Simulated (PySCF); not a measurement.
# Timings for LuSF: PBE and r²SCAN

LuSF has 3 atoms, and is taken here as neutral and with spin multiplicity 1. A run at the r²SCAN level (113 basis functions) took 31 s in PySCF, on 2 threads of an Intel Xeon at 2.5 GHz (Skylake/Cascade Lake), building on an earlier run. Every run below took under a minute.

Neighbour distances: Lu–S 2.27 Å, Lu–F 1.93 Å. Single points with forces, computed with PySCF 2.14.0. Settings: Lu def2-SVP with ECP28, S def2-SVP, F def2-SVP (113 functions); density fitting; started from an earlier run. Each one ran with 2 threads of an Intel Xeon at 2.5 GHz (Skylake/Cascade Lake).

| Method | Energy (hartree) | HOMO–LUMO gap (eV) | Dipole (D) | Wall time |
| --- | --- | --- | --- | --- |
| PBE | −1734.19719 | 1.30 | 6.78 | 24 s |
| r²SCAN | −1733.46674 | 1.79 | 7.48 | 31 s |

No ratio is drawn from the two times, because of a start from an earlier run.

The r²SCAN run was launched with `OMP_NUM_THREADS=2 python run.py`.

Each time is the wall time of a single run on a host shared with other jobs, which makes it rough. Results belong to these settings; their convergence is not shown here.
